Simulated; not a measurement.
# What r²SCAN and CCSD(T) cost for C5H4F3O

C5H4F3O (SMILES C=CC(C#[O+])C(F)(F)F) has 13 atoms, and is taken here with a charge of +1 and with spin multiplicity 1. A run at the CCSD(T)/def2-SVP level (146 basis functions) finished in 57 s, on 4 threads of an Arm Neoverse V1.

Neighbour distances: C–F 1.32 to 1.34 Å, C–O 1.14 Å, C–C 1.34 to 1.59 Å, C–H 1.10 to 1.12 Å. Single points, run with an electronic-structure code. Hardware for each run: 4 threads of an Arm Neoverse V1.

| Method | Basis | Energy (hartree) | Correlation energy (hartree) | Wall time | Notes |
| --- | --- | --- | --- | --- | --- |
| MP2 | def2-TZVPP (335 functions) | −566.50707 | −1.73964 | 11 s | 9 frozen orbitals |
| CCSD(T) | def2-SVP (146 functions) | −565.54039 | −1.45761 | 57 s | 9 frozen orbitals |

No cost ratio is given, since the runs differ in settings.

Another geometry was used too. Neighbour distances: C–F 1.31 to 1.32 Å, C–O 1.12 Å, C–C 1.32 to 1.59 Å, C–H 1.08 to 1.10 Å. Single point, computed with an electronic-structure code. Settings: def2-SVP (146 functions); no search from other starts. r²SCAN-D4 took 2.1 s on 4 threads of an Arm Neoverse V1. Result: energy −566.64619 hartree.

The CCSD(T)/def2-SVP run was launched with `dft run input.yaml --threads 4 --pin off --max-ram 7830MiB --events-out events.jsonl --progress --plain --runs-dir runs`.

Times are wall-clock times, each measured once on a shared host, where other jobs can slow it. The program was a development build of December 2026, and later builds may differ in speed. Unless noted, its times include a search for a lower state from other starts. Results belong to these settings; their convergence is not shown here.
